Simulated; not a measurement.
# Timings for CH7BSiZn: HF and r²SCAN

CH7BSiZn has 11 atoms, and is taken here as neutral and with spin multiplicity 1. A run at the r²SCAN-D4/def2-SVP level (112 basis functions) finished in 6.0 s, on 2 threads of an AMD EPYC (Zen 3). Every run below took under ten seconds.

Neighbour distances include: Zn–B 2.13 Å, B–Si 1.97 Å, B–C 1.61 Å, Si–H 1.47 to 1.48 Å. Single points, computed with an electronic-structure code. Each one ran with 2 threads of an AMD EPYC (Zen 3).
- r²SCAN-D4 (def2-SVP, 112 functions; no search from other starts): 6.0 s; energy −2135.53480 hartree
- HF (STO-3G, 44 functions): 6.9 s; energy −2108.69559 hartree

No ratio is drawn from the two times, since the runs differ in settings.

The r²SCAN-D4/def2-SVP run was launched with `dft run input.yaml --threads 2 --pin off --max-ram 4350MiB --events-out events.jsonl --progress --plain --runs-dir runs`.

Times are wall-clock times, each measured once on a host shared with other jobs, which makes it rough. The program was a development build of December 2026, and later builds may differ in speed. Unless noted, its times include a search for a lower state from other starts. Results belong to these settings; their convergence is not shown here.
